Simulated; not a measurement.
# How long does CCSD(T) take for GaSiH3O?

GaSiH3O (SMILES O=[SiH][GaH2]) has 6 atoms, and is taken here as neutral and with spin multiplicity 1. A run at the CCSD(T)/def2-TZVPP level (163 basis functions) needed 41 s, on 2 threads of an Arm Neoverse V1.

Neighbour distances: Ga–Si 2.42 Å, Si–O 1.53 Å, Ga–H 1.57 Å, Si–H 1.50 Å. Single points, run with an electronic-structure code. Settings: def2-TZVPP (163 functions). Hardware for each run: 2 threads of an Arm Neoverse V1.

| Method | Energy (hartree) | Correlation energy (hartree) | HOMO–LUMO gap (eV) | Wall time | Notes |
| --- | --- | --- | --- | --- | --- |
| PBE-D4 | −2290.87959 | – | – | 2.0 s |  |
| r²SCAN-D4 | −2291.32147 | – | – | 4.2 s |  |
| B3LYP-D4 | −2291.47893 | – | – | 2.7 s |  |
| PBE0-D4 | −2290.93832 | – | 4.73 | 2.6 s |  |
| ωB97M-V | −2291.24226 | – | – | 10 s |  |
| CCSD(T) | −2289.43026 | −0.62182 | – | 41 s | 15 frozen orbitals |

With matching settings and hardware, r²SCAN-D4 took about 2.1 times as long as PBE-D4, ωB97M-V about 5.0 times and CCSD(T) about 20 times.

The CCSD(T) run was launched with `dft run in.yaml --threads 2 --pin off --events-out ev --progress --plain --max-ram 4352MiB`.

Each time is the wall time of a single run on a host shared with other jobs, which makes it rough. The times of the program are those of a development build of December 2026. Unless noted, its times include a search for a lower state from other starts. Results belong to these settings; their convergence is not shown here.
